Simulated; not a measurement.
# What HF and r²SCAN cost for C4H7F

C4H7F (SMILES CC[CH][CH+]F) has 12 atoms, and is taken here with a charge of +1 and with spin multiplicity 2. A run at the r²SCAN-D4/def2-SVP level (105 basis functions) needed 3.3 s, on 2 threads of an Intel Xeon at 2.7 GHz. Every run below took under ten seconds.

Neighbour distances: C–F 1.30 Å, C–C 1.36 to 1.50 Å, C–H 1.08 to 1.11 Å. Single points, run with an electronic-structure code. Settings: unrestricted. Each run used 2 threads of an Intel Xeon at 2.7 GHz.
- r²SCAN-D4 (def2-SVP, 105 functions; no search from other starts): 3.3 s; energy −255.78344 hartree
- HF (STO-3G, 32 functions): 0.33 s; energy −251.44601 hartree

No cost ratio is given, since the runs differ in settings.

The r²SCAN-D4/def2-SVP run was launched with `dft run input.yaml --threads 2 --pin off --max-ram 4350MiB --events-out events.jsonl --progress --plain --runs-dir runs`.

Each time is the wall time of a single run on a shared host, where other jobs can slow it. The times of the program are those of a development build of December 2026. Unless noted, its times include a search for a lower state from other starts. Results belong to these settings; their convergence is not shown here.
